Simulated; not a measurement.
# How long does RPA@PBE0 take for CH2NOP?

CH2NOP (SMILES O=C=NP) has 6 atoms, and is taken here as neutral and with spin multiplicity 3, which need not be its ground state. A run at the RPA@PBE0/ANO-RCC-VTZP level (152 basis functions) finished in 13 s, on 2 threads of an Arm Neoverse V1.

Neighbour distances: P–N 1.70 Å, C–O 1.16 Å, C–N 1.20 Å, P–H 1.42 Å. Single point, run with an electronic-structure code. Settings: ANO-RCC-VTZP (152 functions); unrestricted; no search from other starts. RPA@PBE0 (no frozen orbitals) took 13 s on 2 threads of an Arm Neoverse V1. Result: energy −511.02410 hartree, correlation energy −1.13240 hartree.

Another geometry was used too. Neighbour distances: P–N 1.63 Å, C–O 1.12 Å, C–N 1.15 Å, P–H 1.36 Å. The geometry need not be a minimum. Single point with forces, run with an electronic-structure code. Settings: STO-3G (26 functions); unrestricted. ωB97 took 8.5 s on 2 threads of an Arm Neoverse V1. Result: energy −504.19179 hartree, dipole 2.49 D.

The RPA@PBE0/ANO-RCC-VTZP run was launched with `dft run in.yaml --threads 2 --pin off --events-out ev --progress --plain --max-ram 4352MiB`.

Times are wall-clock times, each measured once on a shared host, where other jobs can slow it. The times of the program are those of a development build of December 2026. Unless noted, its times include a search for a lower state from other starts. Results belong to these settings; their convergence is not shown here.
